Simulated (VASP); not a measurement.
What LDA and r²SCAN cost for VTc

The system is a crystal of composition VTc. A run at the r²SCAN level (2 atoms, 12×12×12 k mesh) finished in 4.3 min in VASP, with 1 MPI rank on an AMD EPYC 7R13 (Zen 3).

Cell: 2 atoms, space group Pm-3m, edges of 3.025 Å, angles of 90°, 13.84 Å³ per atom. Single points with populations, computed with VASP 6.6.1. Settings: a 12×12×12 k mesh; spin-polarised. Each run used 1 MPI rank on an AMD EPYC 7R13 (Zen 3).

Method  Basis                      Gap (eV)  Pressure (GPa)  Wall time  Notes
LDA     PAW (Tc_pv, V_sv), 500 eV  none      −15.0           60 s
PBEsol  PAW (Tc_pv, V_sv), 500 eV  none      −9.8            62 s
r²SCAN  PAW (Tc_pv, V_sv), 550 eV  none      −4.2            4.3 min    also fields on a grid

No ratio to LDA is drawn for r²SCAN, since the runs differ in settings. The time of r²SCAN includes a first step with PBE, which took 59 s.

Each step of the r²SCAN run was launched with:
    mpirun -np 1 vasp_std > vasp.out

Times are wall-clock times, each measured once on a host shared with other jobs, which makes it rough. Results belong to these settings; their convergence is not shown here.
